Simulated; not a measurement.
# CH9BGeSi: results and run times by method

CH9BGeSi (SMILES [BH2][GeH2][SiH2]C) has 13 atoms, and is taken here as neutral and with spin multiplicity 3, which need not be its ground state. A run at the PBE0/def2-TZVPD level (252 basis functions) needed 19 s, on 2 threads of an Intel Xeon Platinum 8259CL (Cascade Lake).

Neighbour distances include: Ge–Si 2.42 Å, B–Ge 2.05 Å, Si–C 1.89 Å, Ge–H 1.55 Å. Single point, computed with an electronic-structure code. Settings: def2-TZVPD (252 functions); unrestricted. PBE0 took 19 s on 2 threads of an Intel Xeon Platinum 8259CL (Cascade Lake). Result: energy −2434.27223 hartree.

Another geometry was used too. Neighbour distances include: Ge–Si 2.36 Å, B–Ge 1.98 Å, Si–C 1.90 Å, Ge–H 1.51 Å. Single point, run with an electronic-structure code. Settings: def2-SVP (123 functions); unrestricted; no search from other starts. r²SCAN-D4 took 4.2 s on 2 threads of an Intel Xeon Platinum 8259CL (Cascade Lake). Result: energy −2434.22712 hartree.

The PBE0/def2-TZVPD run was launched with `dft run input.yaml --threads 2 --pin off --max-ram 5220MiB --events-out events.jsonl --progress --plain --runs-dir runs`.

Times are wall-clock times, each measured once on a shared host, where other jobs can slow it. The times of the program are those of a development build of December 2026. Unless noted, its times include a search for a lower state from other starts. Results belong to these settings; their convergence is not shown here.
